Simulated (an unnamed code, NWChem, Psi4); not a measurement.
# CH3F3Si: results and run times by method

CH3F3Si has 8 atoms, and is taken here as neutral and with spin multiplicity 1. A run at the CCSD(T)/def2-TZVPP level (208 basis functions) needed 4.8 s in the unnamed code, on one NVIDIA H100 GPU and 2 threads of an AMD EPYC 7R13 (Zen 3).

Neighbour distances: Si–F 1.58 Å, Si–C 1.83 Å, C–H 1.09 Å. Single points, computed with the unnamed code.

| Method | Basis | Energy (hartree) | Correlation energy (hartree) | HOMO–LUMO gap (eV) | Wall time | Hardware | Notes |
| --- | --- | --- | --- | --- | --- | --- | --- |
| BLYP-D4 | def2-TZVPP (208 functions) | −629.29094 | – | – | 2.9 s | 2 threads, AMD EPYC 7R13 (Zen 3) |  |
| PBE-D4 | def2-TZVPP (208 functions) | −628.83777 | – | – | 2.8 s | 2 threads, AMD EPYC 7R13 (Zen 3) |  |
| B97M-V | def2-TZVPP (208 functions) | −629.14955 | – | – | 8.0 s | 2 threads, AMD EPYC 7R13 (Zen 3) |  |
| r²SCAN-D4 | def2-TZVPP (208 functions) | −629.16057 | – | – | 4.3 s | 2 threads, AMD EPYC 7R13 (Zen 3) |  |
| B3LYP-D4 | def2-TZVPP (208 functions) | −629.35958 | – | – | 3.2 s | 2 threads, AMD EPYC 7R13 (Zen 3) |  |
| PBE0-D4 | def2-TZVPP (208 functions) | −628.87439 | – | 11.33 | 3.8 s | 2 threads, AMD EPYC 7R13 (Zen 3) |  |
| ωB97M-V | def2-TZVPP (208 functions) | −629.21965 | – | – | 10 s | 2 threads, AMD EPYC 7R13 (Zen 3) |  |
| PBE-QIDH | def2-TZVPP (208 functions) | −628.75430 | – | – | 6.5 s | 2 threads, AMD EPYC 7R13 (Zen 3) | 9 frozen orbitals |
| MP2 | def2-QZVPP (388 functions) | −628.42792 | −1.13131 | – | 4.5 s | 1 × NVIDIA H100 + 2 threads, AMD EPYC 7R13 (Zen 3) | 9 frozen orbitals |
| RPA@PBE | def2-TZVPP (208 functions) | −628.79795 | −1.58926 | – | 5.5 s | 2 threads, AMD EPYC 7R13 (Zen 3) | 9 frozen orbitals |
| CCSD(T) | def2-TZVPP (208 functions) | −628.35613 | −1.08578 | – | 4.8 s | 1 × NVIDIA H100 + 2 threads, AMD EPYC 7R13 (Zen 3) | 9 frozen orbitals |

With matching settings and hardware, PBE-QIDH/def2-TZVPP took about 0.82 times as long as B97M-V/def2-TZVPP, and RPA@PBE/def2-TZVPP about 0.69 times. A ratio under one can come from fewer iterations or a quieter host. No ratio to B97M-V/def2-TZVPP is drawn for the other higher levels, because of different hardware or settings or possibly different loads on the hosts. A busy host probably lengthened the run of CCSD(T)/def2-TZVPP.

Neighbour distances: Si–F 1.58 Å, Si–C 1.83 Å, C–H 1.09 Å. Single points, run with Psi4 1.11. Settings: 6-31G* (80 functions).

| Method | Energy (hartree) | Correlation energy (hartree) | HOMO–LUMO gap (eV) | Dipole (D) | Hardware | Notes |
| --- | --- | --- | --- | --- | --- | --- |
| PBE | −628.61478 | – | 9.32 | 2.23 | 1 thread, Intel Xeon Platinum 8488C (Sapphire Rapids) | also forces |
| M06-L | −629.07070 | – | 10.57 | 2.30 | 1 thread, Intel Xeon Platinum 8488C (Sapphire Rapids) | also forces |
| HF | −627.06802 | – | 19.19 | 2.47 | 1 thread, Intel Xeon 6975P-C (Granite Rapids) |  |
| HSE06 | −628.70754 | – | 11.14 | 2.35 | 1 thread, Intel Xeon Platinum 8488C (Sapphire Rapids) | also forces |
| DSD-PBEP86 | −628.23908 | – | – | – | 1 thread, Intel Xeon Platinum 8259CL (Cascade Lake) | 9 frozen orbitals; density fitting for correlation |
| MP2 | −627.78994 | −0.72192 | – | – | 1 thread, Intel Xeon 6975P-C (Granite Rapids) | 9 frozen orbitals |
| MP3 | −627.79779 | −0.72977 | – | – | 1 thread, Intel Xeon Platinum 8259CL (Cascade Lake) | 9 frozen orbitals |
| CCSD(T) | −627.82483 | −0.75681 | – | – | 1 thread, Intel Xeon Platinum 8488C (Sapphire Rapids) | 9 frozen orbitals |

MP2 gives 95 % of the correlation energy of CCSD(T).

Neighbour distances at the start: Si–F 1.62 Å, Si–C 1.84 Å, C–H 1.11 Å. Geometry optimisations, computed with the unnamed code.

| Method | Basis | Energy (hartree) | Dipole (D) | Wall time | Hardware | Notes |
| --- | --- | --- | --- | --- | --- | --- |
| PBE-D4 | def2-SVP (89 functions) | −628.29344 | 2.49 | 4.5 s | 4 threads, Intel Xeon at 2.5 GHz (Skylake/Cascade Lake) |  |
| r²SCAN-D4 | def2-TZVPP (208 functions) | −629.16058 | 2.36 | 31 s | 4 threads, Intel Xeon at 2.5 GHz (Skylake/Cascade Lake) |  |
| B3LYP-D4 | def2-TZVPP (208 functions) | −629.35967 | 2.41 | 33 s | 4 threads, Intel Xeon at 2.5 GHz (Skylake/Cascade Lake) |  |
| B2PLYP | def2-TZVPP (208 functions) | −629.02103 | – | 80 s | 4 threads, Arm Neoverse V2 | 9 frozen orbitals |

No ratio to PBE-D4/def2-SVP is drawn for r²SCAN-D4/def2-TZVPP, B3LYP-D4/def2-TZVPP or B2PLYP/def2-TZVPP, since the runs differ in hardware or settings.

Neighbour distances: Si–F 1.58 Å, Si–C 1.83 Å, C–H 1.09 Å. Single points, computed with NWChem 7.3.0. Settings: 6-31G* (80 functions).

| Method | Energy (hartree) | Correlation energy (hartree) | HOMO–LUMO gap (eV) | Dipole (D) | Hardware | Notes |
| --- | --- | --- | --- | --- | --- | --- |
| PBE | −628.61478 | – | 9.32 | 2.23 | 1 thread, AMD EPYC 9R45 (Zen 5) | also forces |
| r²SCAN | −628.94297 | – | – | – | 1 thread, AMD EPYC 9R45 (Zen 5) | also forces |
| HF | −627.06802 | – | 19.19 | 2.47 | 1 thread, AMD EPYC 9R45 (Zen 5) | also forces |
| PBE0 | −628.66122 | – | 11.95 | 2.34 | 1 thread, AMD EPYC 9R45 (Zen 5) | also forces |
| B2PLYP | −628.71525 | – | – | – | 1 thread, Intel Xeon 6975P-C (Granite Rapids) | 9 frozen orbitals |
| MP2 | −627.78994 | −0.72192 | – | – | 1 thread, Intel Xeon Platinum 8488C (Sapphire Rapids) | 9 frozen orbitals; also forces |
| MP3 | −627.79779 | −0.72977 | – | – | 1 thread, Intel Xeon 6975P-C (Granite Rapids) | 9 frozen orbitals |
| CCSD(T) | −627.82483 | −0.75681 | – | – | 1 thread, Intel Xeon Platinum 8488C (Sapphire Rapids) | 9 frozen orbitals |

MP2 gives 95 % of the correlation energy of CCSD(T).

The CCSD(T)/def2-TZVPP run was launched with `dft run in.yaml --threads 2 --pin off --events-out ev --progress --plain --max-ram 32768MiB --backend cuda --devices 0, --max-vram 18GiB`.

Times are wall-clock times, each measured once on a shared host, where other jobs can slow it. Other jobs may have used the GPU too. The unnamed code was a development build of December 2026, and later builds may differ in speed. Unless noted, its times include a search for a lower state from other starts. Results belong to these settings; their convergence is not shown here.
